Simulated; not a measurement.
# C4H8BNSi at 2 levels of theory: results, times and hardware

C4H8BNSi (SMILES Bc1c[nH]cc1[SiH3]) has 15 atoms, and is taken here as neutral and with spin multiplicity 1. A run at the r²SCAN-D4/def2-SVP level (142 basis functions) finished in 1.8 s, on 2 threads of an Intel Xeon 6975P-C (Granite Rapids). Every run below took under ten seconds.

Neighbour distances include: Si–C 1.87 Å, C–N 1.35 to 1.36 Å, C–C 1.37 to 1.44 Å, B–C 1.52 Å. Single points, computed with an electronic-structure code. Each one ran with 2 threads of an Intel Xeon 6975P-C (Granite Rapids).

| Method | Basis | Energy (hartree) | HOMO–LUMO gap (eV) | Wall time | Notes |
| --- | --- | --- | --- | --- | --- |
| r²SCAN-D4 | def2-SVP (142 functions) | −525.87892 | 3.99 | 1.8 s | no search from other starts |
| HF | STO-3G (47 functions) | −517.97245 | – | 0.20 s |  |

No cost ratio is given, since the runs differ in settings.

The r²SCAN-D4/def2-SVP run was launched with `dft run input.yaml --threads 2 --pin off --max-ram 5220MiB --events-out events.jsonl --progress --plain --runs-dir runs`.

Times are wall-clock times, each measured once on a shared host, where other jobs can slow it. The times of the program are those of a development build of December 2026. Unless noted, its times include a search for a lower state from other starts. Results belong to these settings; their convergence is not shown here.
